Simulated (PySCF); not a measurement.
# Timings for C5H11: LDA, B3LYP and more

C5H11 (SMILES [CH2]C(C)(C)C) has 16 atoms, and is taken here as neutral and with spin multiplicity 2. A run at the B3LYP-D3(BJ)/def2-TZVP level (221 basis functions) took 21 s in PySCF, on 1 thread of an Intel Xeon Platinum 8488C (Sapphire Rapids). Every run below took under a minute.

Neighbour distances: C–C 1.50 to 1.54 Å, C–H 1.09 to 1.10 Å. Single points, computed with PySCF 2.14.0 (with in-house routines). Settings: def2-TZVP (221 functions); unrestricted; density fitting. Each run used 1 thread of an Intel Xeon Platinum 8488C (Sapphire Rapids).

| Method | Energy (hartree) | Dipole (D) | Wall time |
| --- | --- | --- | --- |
| LDA | −195.27594 | 0.36 | 21 s |
| HF | −195.77040 | 0.19 | 10 s |
| B3LYP-D3(BJ) | −197.19720 | 0.28 | 21 s |
| LC-ωPBE | −197.04731 | 0.26 | 35 s |
| PBE0-D3(BJ) | −196.92811 | 0.27 | 22 s |

On like hardware and at like settings, PBE0-D3(BJ) took about 1.1 times as long as LDA.

Each time is the wall time of a single run on a shared host, where other jobs can slow it. Results belong to these settings; their convergence is not shown here.
